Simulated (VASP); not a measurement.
# The cost of calculations on Sb2Se3

The system is a periodic cell of composition Sb2Se3. A run at the r²SCAN level (10 atoms, 5×5×4 k mesh) took 30 min in VASP, with 1 MPI rank on an AMD EPYC (Zen 5).

Cell: 10 atoms, edges of 5.666, 6.838 and 6.557 Å, angles of 79.7°, 115.6° and 114.5°, 20.84 Å³ per atom. Single point with forces and stress, run with VASP 6.6.1. Settings: plane waves to 520 eV with PAW (Sb, Se); a 4×3×4 k mesh; no spin polarisation. PBE took 78 s with 1 MPI rank on an Intel Xeon Platinum 8559C (Emerald Rapids). Result: no gap, pressure 20.0 GPa, largest force 0.025 eV/Å.

Another cell: 10 atoms, space group Cc, edges of 7.189, 7.204 and 7.893 Å, angles of 63.3°, 90° and 119.9°, 30.31 Å³ per atom. Single point with forces, stress and fields on a grid, run with VASP 6.6.1. Settings: plane waves to 550 eV with PAW (Sb, Se); a 5×5×4 k mesh; no spin polarisation. r²SCAN took 30 min with 1 MPI rank on an AMD EPYC (Zen 5). Result: gap 0.34 eV, pressure 13.2 GPa, largest force 2.195 eV/Å.

The forces show that the atoms are well away from equilibrium. The time of r²SCAN includes a first step with PBE, which took 7.0 min.

Each step of the r²SCAN run was launched with `mpirun -np 1 vasp_std > vasp.out`.

Each time is the wall time of a single run on a host shared with other jobs, which makes it rough. Gaps are read on the k mesh, which can miss the band edges. The results hold for the settings shown, and need not be converged.
